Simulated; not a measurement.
# Timings for MnCdTe2: PBE and r²SCAN

The system is a crystal of composition MnCdTe2. A relaxation of cell and atoms at the r²SCAN level (12 atoms, 6×6×2 k mesh) finished in 8.1 min, on 2 threads of an Intel Xeon 6975P-C (Granite Rapids).

Starting cell: 12 atoms, space group P3m1, edges of 4.574, 4.574 and 22.407 Å, angles of 90°, 90° and 120°, 33.83 Å³ per atom. Relaxation of cell and atoms, computed with an electronic-structure code. Further output: populations and fields on a grid. Settings: plane waves to 500 eV with PAW; a 6×6×2 k mesh; spin-polarised. r²SCAN took 8.1 min on 2 threads of an Intel Xeon 6975P-C (Granite Rapids). Result: relaxed volume 33.77 Å³/atom, gap 0.96 eV, net moment 15.00 μB.

Starting cell: 4 atoms, space group P-4m2, edges of 4.593, 4.593 and 6.495 Å, angles of 90°, 34.25 Å³ per atom. Relaxation of cell and atoms, run with an electronic-structure code. Further output: populations. Settings: plane waves to 420 eV with PAW; an 8×8×6 k mesh; spin-polarised. PBE took 7.4 min on 2 threads of an Intel Xeon at 2.5 GHz (Skylake/Cascade Lake). Result: relaxed volume 33.98 Å³/atom, gap 0.24 eV, net moment 5.00 μB.

The r²SCAN run was launched with `dft run input.yaml --threads 2 --pin off --max-ram 5120MiB --backend cpu --events-out ev --progress --plain --runs-dir out`.

Each time is the wall time of a single run on a host shared with other jobs, which makes it rough. The program was a development build of December 2026, and later builds may differ in speed. With spin, its times can include a search for a lower state. Gaps are read on the k mesh, which can miss the band edges. Some runs may not have reached the lowest state. The results hold for the settings shown, and need not be converged.
